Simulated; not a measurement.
How long does PBE0 take for LiSn19H28?

LiSn19H28 has 48 atoms, and is taken here as neutral and with spin multiplicity 2. A run at the PBE0-D4/def2-SVP level (643 basis functions) took 17 s, on one NVIDIA H100 GPU and 4 threads of an AMD EPYC 7R13 (Zen 3), building on an earlier run. Every run below took under a minute.

Neighbour distances: Sn–Sn 2.82 to 2.98 Å, Li–Sn 2.97 to 3.18 Å, Sn–H 1.74 to 1.81 Å, Li–H 1.84 to 1.89 Å. Single points, run with an electronic-structure code. Settings: def2-SVP (643 functions); unrestricted; no search from other starts; density fitting; core potential; started from an earlier run. Each one ran with one NVIDIA H100 GPU and 4 threads of an AMD EPYC 7R13 (Zen 3).

Method     Energy (hartree)  Dipole (D)  Wall time  Notes
PBE-D4     −4096.30869       1.96        10 s       also forces
B97M-V     −4096.35768       –           14 s
r²SCAN-D4  −4097.89763       –           8.5 s
PBE0-D4    −4096.53963       –           17 s

No ratio to PBE-D4 is drawn for B97M-V, r²SCAN-D4 or PBE0-D4, since the runs differ in settings.

The PBE0-D4 run was launched with:
    dft run in.yaml --threads 4 --pin off --events-out ev --progress --plain --max-ram 46080MiB --backend cuda --devices 0, --max-vram 37GiB

Each time is the wall time of a single run on a host shared with other jobs, which makes it rough. Other jobs may have used the GPU too. The times of the program are those of a development build of December 2026. The results hold for the settings shown, and need not be converged.
